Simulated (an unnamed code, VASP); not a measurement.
# Timings for RbLi3S2: r²SCAN

The system is a crystal of composition RbLi3S2. A relaxation of cell and atoms at the r²SCAN+rVV10 level (6 atoms, 6×6×4 k mesh) finished in 41 s in the unnamed code, on 2 threads of an AMD EPYC 7R13 (Zen 3).

Starting cell: 6 atoms, space group P-3m1, edges of 5.711, 5.711 and 6.172 Å, angles of 90°, 90° and 120°, 29.06 Å³ per atom. Relaxation of cell and atoms, run with the unnamed code. Settings: plane waves to 500 eV with PAW; a 6×6×4 k mesh; no spin polarisation. r²SCAN+rVV10 took 41 s on 2 threads of an AMD EPYC 7R13 (Zen 3). Result: relaxed volume 28.86 Å³/atom, gap 2.87 eV.

Starting cell: 12 atoms, space group P1, edges of 5.739, 11.371 and 6.237 Å, angles of 88.9°, 91.3° and 119.7°, 29.47 Å³ per atom. Relaxation of cell and atoms, run with VASP 6.6.1. Settings: plane waves to 750 eV with PAW (Li_sv, Rb_sv, S); a 4×4×4 k mesh; no spin polarisation; PBEsol. Result: relaxed volume 29.04 Å³/atom, gap 2.44 eV.

The r²SCAN+rVV10 run was launched with `dft run input.yaml --threads 2 --pin off --max-ram 18432MiB --backend cpu --events-out ev --progress --plain --runs-dir out`.

Each time is the wall time of a single run on a shared host, where other jobs can slow it. The times of the unnamed code are those of a development build of December 2026. Gaps are read on the k mesh, which can miss the band edges. Results belong to these settings; their convergence is not shown here.
